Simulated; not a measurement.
# What BLYP and CCSD(T) cost for C2H5NS

C2H5NS (SMILES CN=CS) has 9 atoms, and is taken here as neutral and with spin multiplicity 1. A run at the CCSD(T)/def2-TZVPP level (205 basis functions) needed 82 s, on 2 threads of an Arm Neoverse V1. Every run below took under five minutes.

Neighbour distances: C–S 1.75 Å, C–N 1.25 to 1.44 Å, S–H 1.34 Å, C–H 1.09 to 1.10 Å. Single points, run with an electronic-structure code. Each run used 2 threads of an Arm Neoverse V1.

| Method | Basis | Energy (hartree) | Correlation energy (hartree) | HOMO–LUMO gap (eV) | Dipole (D) | Wall time | Notes |
| --- | --- | --- | --- | --- | --- | --- | --- |
| BLYP-D4 | def2-TZVPP (205 functions) | −532.16335 | – | 4.64 | – | 2.3 s |  |
| revPBE-D4 | def2-TZVPP (205 functions) | −532.11688 | – | 4.70 | – | 2.2 s |  |
| B97M-V | def2-TZVPP (205 functions) | −532.09497 | – | 5.24 | – | 10 s |  |
| r²SCAN-D4 | def2-TZVPP (205 functions) | −532.09830 | – | 5.08 | 2.37 | 6.0 s | also forces |
| HSE06-D4 | def2-TZVPP (205 functions) | −531.89385 | – | 6.06 | – | 3.0 s |  |
| PBE0-D4 | def2-TZVPP (205 functions) | −531.90902 | – | 6.84 | – | 2.8 s |  |
| ωB97X-V | def2-TZVPP (205 functions) | −532.10043 | – | 11.38 | – | 8.0 s |  |
| B2PLYP | def2-TZVPP (205 functions) | −531.96067 | – | – | – | 5.5 s | 8 frozen orbitals |
| MP2 | def2-QZVPP (391 functions) | −531.44586 | −0.76500 | – | – | 24 s | 8 frozen orbitals |
| RPA@PBE | def2-TZVPP (205 functions) | −531.79497 | −1.17897 | – | – | 6.5 s | 8 frozen orbitals |
| CCSD(T) | def2-TZVPP (205 functions) | −531.44978 | −0.78662 | – | – | 82 s | 8 frozen orbitals |

At the same numerical settings on the same kind of machine, B2PLYP/def2-TZVPP took about 2.4 times as long as BLYP-D4/def2-TZVPP, RPA@PBE/def2-TZVPP about 2.8 times and CCSD(T)/def2-TZVPP about 35 times. No ratio to BLYP-D4/def2-TZVPP is drawn for r²SCAN-D4/def2-TZVPP or MP2/def2-QZVPP, since the runs differ in settings.

The CCSD(T)/def2-TZVPP run was launched with `dft run in.yaml --threads 2 --pin off --events-out ev --progress --plain --max-ram 4352MiB`.

Each time is the wall time of a single run on a host shared with other jobs, which makes it rough. The times of the program are those of a development build of December 2026. Unless noted, its times include a search for a lower state from other starts. The results hold for the settings shown, and need not be converged.
